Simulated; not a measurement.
# Zn5S5 at 2 levels of theory: results, times and hardware

The system is an interface cell of composition Zn5S5. A relaxation of the atoms and part of the cell at the r²SCAN level (10 atoms, 9×9×2 k mesh) finished in 56 s, on 4 threads of an Intel Xeon Platinum 8259CL (Cascade Lake). Every run below took under a minute.

Starting cell: 10 atoms, edges of 3.811, 3.811 and 15.560 Å, angles of 90°, 90° and 120°. Relaxation of the atoms and part of the cell, computed with an electronic-structure code. Further output: fields on a grid. Settings: plane waves to 500 eV with PAW (an earlier set); a 9×9×2 k mesh; no spin polarisation. r²SCAN took 56 s on 4 threads of an Intel Xeon Platinum 8259CL (Cascade Lake). Result: gap 2.73 eV.

Another structure of this composition, at the start: 10 atoms, edges of 3.849, 3.849 and 15.714 Å, angles of 90°, 90° and 120°. Relaxation of the atoms and part of the cell, computed with an electronic-structure code. Further output: fields on a grid. Settings: plane waves to 600 eV with PAW (an earlier set); a 9×9×2 k mesh; no spin polarisation. PBE took 34 s on 4 threads of an Intel Xeon Platinum 8375C (Ice Lake). Result: gap 2.04 eV.

The r²SCAN run was launched with `dft run input.yaml --threads 4 --pin off --max-ram 10240MiB --backend cpu --events-out ev --progress --plain --runs-dir out`.

Each time is the wall time of a single run on a host shared with other jobs, which makes it rough. The program was a development build of December 2026, and later builds may differ in speed. Gaps lie between the cell's highest filled and lowest empty level on the k mesh. The results hold for the settings shown, and need not be converged.
